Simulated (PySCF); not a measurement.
# What HF and ωB97X cost for C2H7BFO3

C2H7BFO3 (SMILES CC(F)O[BH-](O)O) has 14 atoms, and is taken here with a charge of −1 and with spin multiplicity 1. A run at the ωB97X-D3(BJ)/ma-def2-TZVP level (287 basis functions) finished in 18 s in PySCF, on 1 thread of an Arm Neoverse V1.

Neighbour distances include: C–F 1.44 Å, C–O 1.33 Å, B–O 1.45 to 1.54 Å, C–C 1.52 Å. Single points, computed with PySCF 2.14.0 (with in-house routines). Settings: density fitting. Each one ran with 1 thread of an Arm Neoverse V1.

| Method | Basis | Energy (hartree) | HOMO–LUMO gap (eV) | Wall time | Notes |
| --- | --- | --- | --- | --- | --- |
| HF | def2-SV(P) (112 functions) | −428.29197 | 14.53 | 1.1 s |  |
| ωB97X-D3(BJ) | ma-def2-TZVP (287 functions) | −431.34085 | 10.31 | 18 s | continuum solvent, dichloromethane |

No ratio is drawn from the two times, since the runs differ in settings.

Times are wall-clock times, each measured once on a shared host, where other jobs can slow it. The results hold for the settings shown, and need not be converged.
